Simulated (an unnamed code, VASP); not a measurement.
# How long does r²SCAN take for PbTeBr6?

The system is a crystal of composition PbTeBr6. A relaxation of cell and atoms at the r²SCAN+rVV10 level (8 atoms, 6×6×4 k mesh) took 60 s in the unnamed code, on 4 threads of an Arm Neoverse V2.

Starting cell: 8 atoms, space group P4/mmm, edges of 4.630, 4.630 and 9.454 Å, angles of 90°, 25.34 Å³ per atom. Relaxation of cell and atoms, run with the unnamed code. Further output: fields on a grid. Settings: plane waves to 500 eV with PAW; a 6×6×4 k mesh; no spin polarisation. r²SCAN+rVV10 took 60 s on 4 threads of an Arm Neoverse V2. Result: relaxed volume 26.55 Å³/atom, no gap.

Another cell: 8 atoms, space group P1, edges of 6.703, 5.780 and 8.505 Å, angles of 96.2°, 81.1° and 69.5°, 37.52 Å³ per atom. Single point with forces, stress and fields on a grid, computed with VASP 6.6.1. Settings: plane waves to 500 eV with PAW (Br, Pb_d, Te); a 4×4×2 k mesh; no spin polarisation; PBEsol. Result: gap 1.38 eV, pressure 0.0 GPa, largest force 0.030 eV/Å.

The r²SCAN+rVV10 run was launched with `dft run input.yaml --threads 4 --pin off --max-ram 4608MiB --backend cpu --events-out ev --progress --plain --runs-dir out`.

Each time is the wall time of a single run on a host shared with other jobs, which makes it rough. The times of the unnamed code are those of a development build of December 2026. Gaps are read on the k mesh, which can miss the band edges. The results hold for the settings shown, and need not be converged.
